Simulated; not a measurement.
# C5H5Cl3Zr: results and run times by method

C5H5Cl3Zr has 14 atoms, and is taken here as neutral and with spin multiplicity 3, which need not be its ground state. A run at the PBE0-D4/def2-TZVP level (336 basis functions) finished in 2.0 min, on 4 threads of an Arm Neoverse V2. Every run below took under five minutes.

Neighbour distances: Zr–Cl 2.37 Å, Zr–C 2.50 to 2.51 Å, C–C 1.42 Å, C–H 1.09 Å. Single points, run with an electronic-structure code. Settings: def2-TZVP (336 functions); unrestricted; no search from other starts; core potential. Hardware for each run: 4 threads of an Arm Neoverse V2.

| Method | Energy (hartree) | Wall time | Notes |
| --- | --- | --- | --- |
| PBE-D4 | −1620.65736 | 40 s | started from an earlier run |
| r²SCAN-D4 | −1621.27557 | 83 s | started from an earlier run |
| PBE0-D4 | −1620.75595 | 2.0 min |  |

No ratio to PBE-D4 is drawn for r²SCAN-D4 or PBE0-D4, because of different settings or a start from an earlier run.

The PBE0-D4 run was launched with `dft run in.yaml --threads 4 --pin off --events-out ev --progress --plain --max-ram 4787MiB`.

Each time is the wall time of a single run on a host shared with other jobs, which makes it rough. The program was a development build of December 2026, and later builds may differ in speed. Results belong to these settings; their convergence is not shown here.
